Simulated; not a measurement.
# C2H4AlSi at 2 levels of theory: results, times and hardware

C2H4AlSi (SMILES C1=[Si][AlH][CH2]1) has 8 atoms, and is taken here as neutral and with spin multiplicity 2. A run at the r²SCAN-D4/def2-SVP level (84 basis functions) needed 4.8 s, on 2 threads of an Intel Xeon at 2.5 GHz (Skylake/Cascade Lake).

Neighbour distances include: Al–Si 2.41 Å, Si–C 1.80 Å, Al–C 2.02 Å, C–C 1.51 Å. Single points, computed with an electronic-structure code. Settings: unrestricted. Each run used 2 threads of an Intel Xeon at 2.5 GHz (Skylake/Cascade Lake).

| Method | Basis | Energy (hartree) | Wall time | Notes |
| --- | --- | --- | --- | --- |
| r²SCAN-D4 | def2-SVP (84 functions) | −610.09764 | 4.8 s | no search from other starts |
| HF | STO-3G (32 functions) | −601.61744 | 1.7 s |  |

No ratio is drawn from the two times, since the runs differ in settings. ⟨S²⟩ of the unrestricted determinant reaches 1.48, against 0.75 for a pure spin state.

The r²SCAN-D4/def2-SVP run was launched with `dft run input.yaml --threads 2 --pin off --max-ram 4350MiB --events-out events.jsonl --progress --plain --runs-dir runs`.

Times are wall-clock times, each measured once on a host shared with other jobs, which makes it rough. The times of the program are those of a development build of December 2026. Unless noted, its times include a search for a lower state from other starts. The results hold for the settings shown, and need not be converged.
